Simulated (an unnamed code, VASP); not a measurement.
# What PBE and HSE06 cost for Al3BSb4

The system is a crystal of composition Al3BSb4. A run at the HSE06 level (8 atoms, 4×4×4 k mesh) needed 50 s in the unnamed code, on 4 threads of an AMD EPYC 9R45 (Zen 5).

Cell: 8 atoms, space group P-43m, edges of 5.958 Å, angles of 90°, 26.44 Å³ per atom. Single points with forces, stress and bands on a path, computed with the unnamed code. Settings: a 4×4×4 k mesh; no spin polarisation. Each one ran with 4 threads of an AMD EPYC 9R45 (Zen 5).

| Method | Basis | Gap (eV) | Pressure (GPa) | Largest force (eV/Å) | Wall time |
| --- | --- | --- | --- | --- | --- |
| PBE | PAW, 420 eV | 0.05 | 1.1 | 0.102 | 2.3 s |
| r²SCAN | PAW, 500 eV | 0.21 | 0.0 | 0.005 | 1.9 s |
| HSE06 | PAW, 420 eV | 0.58 | −0.5 | 0.092 | 50 s |

No ratio to PBE is drawn for r²SCAN or HSE06, since the runs differ in settings. The gap is 0.53 eV wider with HSE06 than with PBE.

Starting cell: 8 atoms, space group P-43m, edges of 5.995 Å, angles of 90°, 26.93 Å³ per atom. Relaxation of cell and atoms, computed with VASP 6.6.1. Settings: plane waves to 550 eV with PAW (Al, B, Sb); a 4×4×4 k mesh; no spin polarisation; r²SCAN. Result: relaxed volume 26.53 Å³/atom, gap 0.20 eV.

The HSE06 run was launched with `dft run input.yaml --threads 4 --pin off --max-ram 6451MiB --backend cpu --events-out ev --progress --plain --runs-dir out`.

Each time is the wall time of a single run on a shared host, where other jobs can slow it. The unnamed code was a development build of December 2026, and later builds may differ in speed. Gaps are read on the k mesh, which can miss the band edges. The results hold for the settings shown, and need not be converged.
